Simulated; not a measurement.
# CH2GeSi at 2 levels of theory: results, times and hardware

CH2GeSi (SMILES [CH2]1[Si]#[Ge]1) has 5 atoms, and is taken here as neutral and with spin multiplicity 1. A run at the r²SCAN-D4/def2-SVP level (74 basis functions) needed 2.1 s, on 1 thread of an Arm Neoverse V2.

Neighbour distances: Ge–Si 2.45 Å, Ge–C 2.03 Å, Si–C 1.93 Å, C–H 1.09 Å. Single points, run with an electronic-structure code. Each one ran with 1 thread of an Arm Neoverse V2.
- r²SCAN-D4 (def2-SVP, 74 functions; no search from other starts): 2.1 s; energy −2405.25036 hartree
- HF (STO-3G, 34 functions): 0.20 s; energy −2375.77286 hartree

No cost ratio is given, since the runs differ in settings.

The r²SCAN-D4/def2-SVP run was launched with `dft run input.yaml --threads 1 --pin off --max-ram 2610MiB --events-out events.jsonl --progress --plain --runs-dir runs`.

Each time is the wall time of a single run on a host shared with other jobs, which makes it rough. The program was a development build of December 2026, and later builds may differ in speed. Unless noted, its times include a search for a lower state from other starts. The results hold for the settings shown, and need not be converged.
